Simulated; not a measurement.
HfH3O3F: results and run times by method

HfH3O3F has 8 atoms, and is taken here with a charge of +1 and with spin multiplicity 2. A run at the PBE-QIDH/def2-TZVPP level (222 basis functions) needed 40 s, on 4 threads of an Arm Neoverse V2.

Neighbour distances: Hf–F 1.93 Å, Hf–O 1.92 Å, O–H 0.95 Å. Single point, run with an electronic-structure code. Settings: def2-TZVPD (230 functions); unrestricted; core potential. PBE0 took 30 s on 2 threads of an Arm Neoverse V1. Result: energy −375.03047 hartree.

Another geometry was used too. Neighbour distances: Hf–F 1.89 Å, Hf–O 1.92 to 1.94 Å, O–H 0.87 to 0.97 Å. The geometry need not be a minimum. Single point with forces, run with an electronic-structure code. Settings: def2-TZVPP (222 functions); unrestricted; core potential. PBE-QIDH (4 frozen orbitals) took 40 s on 4 threads of an Arm Neoverse V2. Result: energy −374.88067 hartree.

The PBE-QIDH/def2-TZVPP run was launched with:
    dft run in.yaml --threads 4 --pin off --events-out ev --progress --plain --max-ram 10444MiB

Each time is the wall time of a single run on a shared host, where other jobs can slow it. The program was a development build of December 2026, and later builds may differ in speed. Unless noted, its times include a search for a lower state from other starts. Results belong to these settings; their convergence is not shown here.
